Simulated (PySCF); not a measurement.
# What KT2 and PBE0 cost for C2H4ClF3OSi

C2H4ClF3OSi (SMILES O[SiH](CCl)C(F)(F)F) has 12 atoms, and is taken here as neutral and with spin multiplicity 1. A TDDFT calculation at the PBE0/def2-SVPD level (215 basis functions) finished in 37 s in PySCF, on 1 thread of an Arm Neoverse V1. Every run below took under a minute.

Neighbour distances include: C–Cl 1.79 Å, Si–O 1.61 Å, Si–C 1.90 to 1.96 Å, C–F 1.34 to 1.36 Å. TDDFT calculations with polarisability, computed with PySCF 2.14.0 (with in-house routines). Settings: density fitting. Each run used 1 thread of an Arm Neoverse V1.

| Method | Basis | Lowest singlet excitation (eV) | HOMO–LUMO gap (eV) | Wall time | Notes |
| --- | --- | --- | --- | --- | --- |
| KT2 | 6-31G* (128 functions) | 6.07 | 5.85 | 20 s | 1 singlet |
| PBE0 | def2-SVPD (215 functions) | 6.63 | 7.98 | 37 s | 6 singlets and 2 triplets |

No ratio is drawn from the two times, since the runs differ in settings.

Times are wall-clock times, each measured once on a shared host, where other jobs can slow it. Results belong to these settings; their convergence is not shown here.
